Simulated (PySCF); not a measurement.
# The cost of calculations on C5H9BO2

C5H9BO2 (SMILES C#CB(O)OCCC) has 17 atoms, and is taken here as neutral and with spin multiplicity 1. An NMR calculation at the B3LYP/pcSseg-1 level (181 basis functions) finished in 22 s in PySCF, on 1 thread of an Arm Neoverse V1. Every run below took under a minute.

Neighbour distances include: C–O 1.41 Å, B–O 1.36 Å, C–C 1.22 to 1.52 Å, B–C 1.54 Å. NMR calculations, run with PySCF 2.14.0 (with in-house routines). Settings: pcSseg-1 (181 functions); density fitting. Hardware for each run: 1 thread of an Arm Neoverse V1.
- B3LYP: 22 s; mean C shielding 120.8 ppm, mean H shielding 29.22 ppm, HOMO–LUMO gap 7.26 eV
- PBE0 (continuum solvent, chloroform): 23 s; mean C shielding 125.6 ppm, mean H shielding 28.95 ppm, HOMO–LUMO gap 7.75 eV

No ratio is drawn from the two times, since the runs differ in settings.

Each time is the wall time of a single run on a host shared with other jobs, which makes it rough. The results hold for the settings shown, and need not be converged.
